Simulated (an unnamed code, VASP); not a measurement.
# Timings for In6Al2N8: PBEsol, HSE06 and more

The system is an interface cell of composition In6Al2N8. A run at the HSE06 level (16 atoms, 4×4×1 k mesh) finished in 23 min in VASP, on one NVIDIA H100 GPU and 4 MPI ranks on an AMD EPYC 7R13 (Zen 3).

Cell: 16 atoms, edges of 3.114, 3.114 and 23.703 Å, angles of 90°, 90° and 120°. Single points with forces and stress, computed with VASP 6.6.1. Settings: no spin polarisation.

| Method | Basis | k mesh | Gap (eV) | Largest force (eV/Å) | Wall time | Hardware | Notes |
| --- | --- | --- | --- | --- | --- | --- | --- |
| PBEsol | PAW (Al, In_d, N), 520 eV | 6×6×1 | none | 0.026 | 2.3 min | 1 MPI rank, AMD EPYC (Zen 5) |  |
| r²SCAN | PAW (Al, In_d, N), 580 eV | 4×4×1 | none | 0.273 | 8.8 min | 1 MPI rank, AMD EPYC (Zen 5) | also fields on a grid |
| HSE06 | PAW (Al, In_d, N), 520 eV | 4×4×1 | 0.01 | 0.233 | 23 min | 1 × NVIDIA H100 + 4 MPI ranks, AMD EPYC 7R13 (Zen 3) | PRECFOCK = Fast; also fields on a grid |

No ratio to PBEsol is drawn for r²SCAN or HSE06, since the runs differ in hardware or settings. The times of r²SCAN and HSE06 include a first step with PBE, which took 1.8 min and 54 s. A busy host probably lengthened the run of HSE06.

The cell is the same as above. Single points with forces, populations and analysis of states, computed with the unnamed code. Settings: a 4×4×1 k mesh; no spin polarisation. Each run used one NVIDIA GB300 GPU and 8 threads of an Arm Neoverse V2.

| Method | Basis | Gap (eV) | Largest force (eV/Å) |
| --- | --- | --- | --- |
| r²SCAN | PAW, 500 eV | none | 0.258 |
| HSE06 | PAW, 420 eV | none | 0.229 |

Each step of the HSE06 (VASP) run was launched with `mpirun -np 4 vasp_std > vasp.out`.

Times are wall-clock times, each measured once on a shared host, where other jobs can slow it. Other jobs may have used the GPU too. Gaps lie between the cell's highest filled and lowest empty level on the k mesh. The 4×4×1 mesh is coarse, and a denser one would cost more. Results belong to these settings; their convergence is not shown here.
